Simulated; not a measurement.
# Timings for CH10BNSi2: r²SCAN, CCSD(T) and more

CH10BNSi2 (SMILES [SiH3][N+]1([SiH3])[BH2-]C1) has 15 atoms, and is taken here as neutral and with spin multiplicity 1. A run at the CCSD(T)/def2-SVP level (128 basis functions) needed 21 s, on 2 threads of an Intel Xeon at 2.7 GHz. Every run below took under a minute.

Neighbour distances include: Si–N 1.79 Å, C–N 1.53 Å, B–N 1.69 Å, B–C 1.57 Å. Single points, computed with an electronic-structure code. Each run used 2 threads of an Intel Xeon at 2.7 GHz.
- MP2 (def2-TZVPP, 317 functions; 13 frozen orbitals): 18 s; energy −701.52229 hartree, correlation energy −0.75978 hartree
- CCSD(T) (def2-SVP, 128 functions; 13 frozen orbitals): 21 s; energy −701.12993 hartree, correlation energy −0.70945 hartree

No ratio is drawn from the two times, since the runs differ in settings.

Another geometry was used too. Neighbour distances include: Si–N 1.76 Å, C–N 1.49 Å, B–N 1.64 Å, B–C 1.55 Å. Single point, computed with an electronic-structure code. Settings: def2-SVP (128 functions); no search from other starts. r²SCAN-D4 took 3.6 s on 2 threads of an Intel Xeon at 2.7 GHz. Result: energy −702.30067 hartree.

The CCSD(T)/def2-SVP run was launched with `dft run input.yaml --threads 2 --pin off --max-ram 4350MiB --events-out events.jsonl --progress --plain --runs-dir runs`.

Each time is the wall time of a single run on a shared host, where other jobs can slow it. The times of the program are those of a development build of December 2026. Unless noted, its times include a search for a lower state from other starts. Results belong to these settings; their convergence is not shown here.
